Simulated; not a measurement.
# What r²SCAN and HSE06 cost for Be31S32

The system is a supercell of composition Be31S32 with a charge of −2 per cell. A run at the HSE06 level (63 atoms, 1×1×1 shifted k mesh) needed 22 s, on one NVIDIA H100 GPU and 2 threads of an AMD EPYC 7R13 (Zen 3).

Cell: 63 atoms, edges of 9.676 Å, angles of 90°, 14.38 Å³ per atom. Single points with forces, populations and analysis of states, computed with an electronic-structure code. Settings: a 1×1×1 shifted k mesh; no spin polarisation; symmetry off. Each one ran with one NVIDIA H100 GPU and 2 threads of an AMD EPYC 7R13 (Zen 3).

| Method | Basis | Gap (eV) | Largest force (eV/Å) | Wall time |
| --- | --- | --- | --- | --- |
| r²SCAN | PAW, 500 eV | 3.70 | 0.121 | 6.8 s |
| HSE06 | PAW, 420 eV | – | 0.152 | 22 s |

No cost ratio is given, since the runs differ in settings. At one k point in this cell, the results of HSE06 may be off.

The HSE06 run was launched with `dft run in.yaml --threads 2 --pin off --max-ram 20900MiB --runs-dir r --events-out ev --progress --plain --backend cuda --devices 0, --max-vram 18GiB`.

Times are wall-clock times, each measured once on a shared host, where other jobs can slow it. Other jobs may have used the GPU too. The times of the program are those of a development build of December 2026. Gaps lie between the cell's highest filled and lowest empty level on the k mesh. The results hold for the settings shown, and need not be converged.
